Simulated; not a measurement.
# Os2AlGe2: results and run times by method

The system is a crystal of composition Os2AlGe2. A relaxation of cell and atoms at the r²SCAN level (5 atoms, 7×7×7 k mesh) needed 84 s, on 2 threads of an Arm Neoverse V2, building on an earlier run. Every run below took under five minutes.

Starting cell: 5 atoms, space group I4/mmm, edges of 3.981, 3.981 and 5.431 Å, angles of 68.5°, 68.5° and 90°, 14.72 Å³ per atom. Relaxations of cell and atoms, run with an electronic-structure code. Further output: DOS, Bader charges, populations and fields on a grid. Settings: started from an earlier run. Each one ran with 2 threads of an Arm Neoverse V2.

| Method | Basis | k mesh | Relaxed volume (Å³/atom) | Gap (eV) | Wall time | Notes |
| --- | --- | --- | --- | --- | --- | --- |
| PBEsol | PAW, 420 eV | 5×5×5 | 16.62 | none | 2.6 min | noncollinear spin |
| r²SCAN | PAW, 500 eV | 7×7×7 | 16.72 | none | 84 s | no spin polarisation |

No cost ratio is given, since the runs differ in settings.

The r²SCAN run was launched with `dft run input.yaml --threads 2 --pin off --max-ram 3584MiB --backend cpu --events-out ev --progress --plain --runs-dir out`.

Each time is the wall time of a single run on a shared host, where other jobs can slow it. The program was a development build of December 2026, and later builds may differ in speed. Some runs may not have reached the lowest state. Results belong to these settings; their convergence is not shown here.
